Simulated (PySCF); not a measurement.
Timings for C5H7N: ωB97X-D and PBE0

C5H7N (SMILES N#CCC1CC1) has 13 atoms, and is taken here as neutral and with spin multiplicity 1. An NMR calculation at the PBE0/pcSseg-1 level (137 basis functions) needed 8.4 s in PySCF, on 1 thread of an Intel Xeon 6975P-C (Granite Rapids). Every run below took under a minute.

Neighbour distances: C–N 1.16 Å, C–C 1.46 to 1.51 Å, C–H 1.09 to 1.10 Å. NMR calculations, computed with PySCF 2.14.0 (with in-house routines). Settings: density fitting. Each one ran with 1 thread of an Intel Xeon 6975P-C (Granite Rapids).

Method   Basis                     Mean C shielding (ppm)  Mean H shielding (ppm)  HOMO–LUMO gap (eV)  Wall time  Notes
PBE0     pcSseg-1 (137 functions)  150.3                   30.40                   9.46                8.4 s      also field gradients
ωB97X-D  pcSseg-2 (314 functions)  148.8                   30.43                   12.63               39 s

No cost ratio is given, since the runs differ in settings.

Times are wall-clock times, each measured once on a shared host, where other jobs can slow it. Results belong to these settings; their convergence is not shown here.
